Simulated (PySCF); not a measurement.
# C7H5N2Pr at 2 levels of theory: results, times and hardware

C7H5N2Pr has 15 atoms, and is taken here as neutral and with spin multiplicity 1. A run at the CAM-B3LYP level (184 basis functions) took 25 s in PySCF, on 4 threads of an Intel Xeon Platinum 8259CL (Cascade Lake), building on an earlier run. Every run below took under a minute.

Neighbour distances: Pr–C 2.48 to 2.72 Å, C–N 1.17 Å, C–C 1.41 to 1.42 Å, C–H 1.09 Å. Single points with forces, run with PySCF 2.14.0. Settings: Pr lcecp-1-SVP with ECP48, C def2-SVP, H def2-SVP, N def2-SVP (184 functions); density fitting; 2 f electrons in the core, outside the multiplicity; started from an earlier run. Each run used 4 threads of an Intel Xeon Platinum 8259CL (Cascade Lake).

| Method | Energy (hartree) | HOMO–LUMO gap (eV) | Dipole (D) | Wall time |
| --- | --- | --- | --- | --- |
| revPBE | −411.82165 | 3.42 | 6.59 | 22 s |
| CAM-B3LYP | −411.63214 | 7.12 | 6.89 | 25 s |

No ratio is drawn from the two times, because of a start from an earlier run.

The CAM-B3LYP run was launched with `OMP_NUM_THREADS=4 python run.py`.

Each time is the wall time of a single run on a shared host, where other jobs can slow it. The results hold for the settings shown, and need not be converged.
